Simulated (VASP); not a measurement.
# How long does r²SCAN take for PuN?

The system is a crystal of composition PuN. A run at the r²SCAN level (2 atoms, 12×12×12 k mesh) needed 7.4 min in VASP, with 1 MPI rank on an Intel Xeon Platinum 8488C (Sapphire Rapids).

Cell: 2 atoms, space group Pm-3m, edges of 3.012 Å, angles of 90°, 13.67 Å³ per atom. Single points, computed with VASP 6.6.1. Settings: a 12×12×12 k mesh.
- PBE (plane waves to 600 eV with PAW (N, Pu); no spin polarisation): 16 s with 1 MPI rank on an Intel Xeon Platinum 8559C (Emerald Rapids); no gap, pressure −19.7 GPa
- r²SCAN (plane waves to 880 eV with PAW (N, Pu); spin-polarised; also populations): 7.4 min with 1 MPI rank on an Intel Xeon Platinum 8488C (Sapphire Rapids); no gap, pressure 0.0 GPa, net moment 5.00 μB

No ratio is drawn from the two times, since the runs differ in hardware and settings. The time of r²SCAN includes a first step with PBE, which took 1.9 min.

Each step of the r²SCAN run was launched with `mpirun -np 1 vasp_std > vasp.out`.

Each time is the wall time of a single run on a host shared with other jobs, which makes it rough. Some runs may not have reached the lowest state. Results belong to these settings; their convergence is not shown here.
